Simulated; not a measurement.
How long does CCSD(T) take for C2H6GeTe?

C2H6GeTe (SMILES [CH2]1C[Te][GeH2]1) has 10 atoms, and is taken here as neutral and with spin multiplicity 1. A run at the CCSD(T)/def2-TZVPP level (244 basis functions) finished in 3.7 min, on 4 threads of an Arm Neoverse V2. Every run below took under five minutes.

Neighbour distances include: Ge–Te 2.56 Å, C–Te 2.19 Å, Ge–C 1.97 Å, C–C 1.53 Å. Single points, computed with an electronic-structure code. Settings: core potential. Hardware for each run: 4 threads of an Arm Neoverse V2.

Method     Basis                       Energy (hartree)  Correlation energy (hartree)  HOMO–LUMO gap (eV)  Dipole (D)  Wall time  Notes
PBE-D4     def2-TZVPP (244 functions)  −2424.45585       –                             2.91                1.73        3.0 s      also forces
r²SCAN-D4  def2-TZVPP (244 functions)  −2424.93008       –                             3.30                1.86        5.0 s      also forces
PBE0-D4    def2-TZVPP (244 functions)  −2424.54252       –                             4.73                –           3.0 s
ωB97M-V    def2-TZVPP (244 functions)  −2424.68682       –                             8.58                1.78        12 s       also forces
ωB97X-V    def2-TZVPP (244 functions)  −2424.65417       –                             8.87                –           8.5 s
B2PLYP     def2-TZVPP (244 functions)  −2424.25809       –                             –                   –           6.0 s      15 frozen orbitals
MP2        def2-QZVPP (465 functions)  −2423.18514       −1.51481                      –                   –           22 s       15 frozen orbitals
CCSD(T)    def2-TZVPP (244 functions)  −2422.72996       −1.10674                      –                   –           3.7 min    15 frozen orbitals

With matching settings and hardware, r²SCAN-D4/def2-TZVPP took about 1.6 times as long as PBE-D4/def2-TZVPP, and ωB97M-V/def2-TZVPP about 4.0 times. No ratio to PBE-D4/def2-TZVPP is drawn for the other higher levels, since the runs differ in settings.

The CCSD(T)/def2-TZVPP run was launched with:
    dft run in.yaml --threads 4 --pin off --events-out ev --progress --plain --max-ram 10444MiB

Times are wall-clock times, each measured once on a shared host, where other jobs can slow it. The program was a development build of December 2026, and later builds may differ in speed. Unless noted, its times include a search for a lower state from other starts. The results hold for the settings shown, and need not be converged.
